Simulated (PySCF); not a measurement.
# C5H4 at 3 levels of theory: results, times and hardware

C5H4 (SMILES [C+]1=CC=C[CH]1) has 9 atoms, and is taken here with a charge of +1 and with spin multiplicity 2. A run at the PBE0-D3(BJ)/def2-TZVP level (179 basis functions) took 12 s in PySCF, on 1 thread of an AMD EPYC 7B13 (Zen 3). Every run below took under a minute.

Neighbour distances: C–C 1.35 to 1.51 Å, C–H 1.09 to 1.10 Å. Single points, run with PySCF 2.14.0 (with in-house routines). Settings: def2-TZVP (179 functions); unrestricted; density fitting. Each run used 1 thread of an AMD EPYC 7B13 (Zen 3).

| Method | Energy (hartree) | Wall time |
| --- | --- | --- |
| PBE-D3(BJ) | −192.27979 | 16 s |
| HF | −191.29828 | 5.0 s |
| PBE0-D3(BJ) | −192.29212 | 12 s |

With matching settings and hardware, PBE0-D3(BJ) took about 0.73 times as long as PBE-D3(BJ). A ratio under one can come from fewer iterations or a quieter host.

Each time is the wall time of a single run on a shared host, where other jobs can slow it. Results belong to these settings; their convergence is not shown here.
